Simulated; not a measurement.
# GeSiH4SCl2: results and run times by method

GeSiH4SCl2 (SMILES Cl[SiH2][S][GeH2][Cl]) has 9 atoms, and is taken here as neutral and with spin multiplicity 1. A run at the CCSD(T)/def2-TZVPP level (272 basis functions) took 17 s, on one NVIDIA H100 GPU and 2 threads of an AMD EPYC 7R13 (Zen 3). Every run below took under a minute.

Neighbour distances include: Ge–Cl 2.15 Å, Ge–S 2.22 Å, Si–Cl 2.05 Å, Si–S 2.12 Å. Single points, run with an electronic-structure code. Hardware for each run: one NVIDIA H100 GPU and 2 threads of an AMD EPYC 7R13 (Zen 3).

| Method | Basis | Energy (hartree) | Correlation energy (hartree) | HOMO–LUMO gap (eV) | Dipole (D) | Wall time | Notes |
| --- | --- | --- | --- | --- | --- | --- | --- |
| PBE-D4 | def2-TZVPP (272 functions) | −3686.68210 | – | 5.06 | 1.00 | 14 s | also forces |
| r²SCAN-D4 | def2-TZVPP (272 functions) | −3687.57257 | – | 5.62 | 1.03 | 14 s | also forces |
| B3LYP-D4 | def2-TZVPP (272 functions) | −3687.82159 | – | 6.66 | 1.04 | 15 s | also forces |
| PBE0-D4 | def2-TZVPP (272 functions) | −3686.87538 | – | 7.21 | – | 15 s |  |
| ωB97X-V | def2-TZVPP (272 functions) | −3687.26010 | – | 11.67 | – | 14 s |  |
| B2PLYP | def2-TZVPP (272 functions) | −3686.81135 | – | – | – | 13 s | 29 frozen orbitals |
| MP2 | def2-QZVPP (489 functions) | −3684.70737 | −1.25746 | – | – | 15 s | 29 frozen orbitals |
| CCSD(T) | def2-TZVPP (272 functions) | −3684.39612 | −1.03386 | – | – | 17 s | 29 frozen orbitals |

No ratio to PBE-D4/def2-TZVPP is drawn for the higher levels, because of different settings or a GPU on a shared host. A busy host probably lengthened these runs.

The CCSD(T)/def2-TZVPP run was launched with `dft run in.yaml --threads 2 --pin off --events-out ev --progress --plain --max-ram 32768MiB --backend cuda --devices 0, --max-vram 18GiB`.

Times are wall-clock times, each measured once on a shared host, where other jobs can slow it. Other jobs may have used the GPU too. The program was a development build of December 2026, and later builds may differ in speed. Unless noted, its times include a search for a lower state from other starts. Results belong to these settings; their convergence is not shown here.
